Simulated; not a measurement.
Timings for CH4NNaSi: r²SCAN, CCSD(T) and more

CH4NNaSi has 8 atoms, and is taken here as neutral and with spin multiplicity 1. A run at the CCSD(T)/def2-TZVP level (155 basis functions) needed 32 s, on 2 threads of an Arm Neoverse V1.

Neighbour distances include: Na–Si 2.74 Å, Si–N 1.65 Å, Si–C 1.75 Å, Na–N 2.23 Å. Single points, computed with an electronic-structure code. Hardware for each run: 2 threads of an Arm Neoverse V1.

Method   Basis                       Energy (hartree)  Correlation energy (hartree)  HOMO–LUMO gap (eV)  Dipole (D)  Wall time  Notes
PBE0     def2-TZVPD (188 functions)  −546.75553        –                             4.01                4.77        5.4 s      also forces
CCSD(T)  def2-TZVP (155 functions)   −546.18877        −0.72576                      –                   –           32 s       8 frozen orbitals

No cost ratio is given, since the runs differ in settings.

Another geometry was used too. Neighbour distances include: Na–Si 2.83 Å, Si–N 1.64 Å, Si–C 1.82 Å, Na–N 2.27 Å. Single point, run with an electronic-structure code. Settings: def2-SVP (81 functions); no search from other starts. r²SCAN-D4 took 1.5 s on 2 threads of an Arm Neoverse V1. Result: energy −546.69864 hartree.

The CCSD(T)/def2-TZVP run was launched with:
    dft run input.yaml --threads 2 --pin off --max-ram 4350MiB --events-out events.jsonl --progress --plain --runs-dir runs

Each time is the wall time of a single run on a shared host, where other jobs can slow it. The program was a development build of December 2026, and later builds may differ in speed. Unless noted, its times include a search for a lower state from other starts. The results hold for the settings shown, and need not be converged.
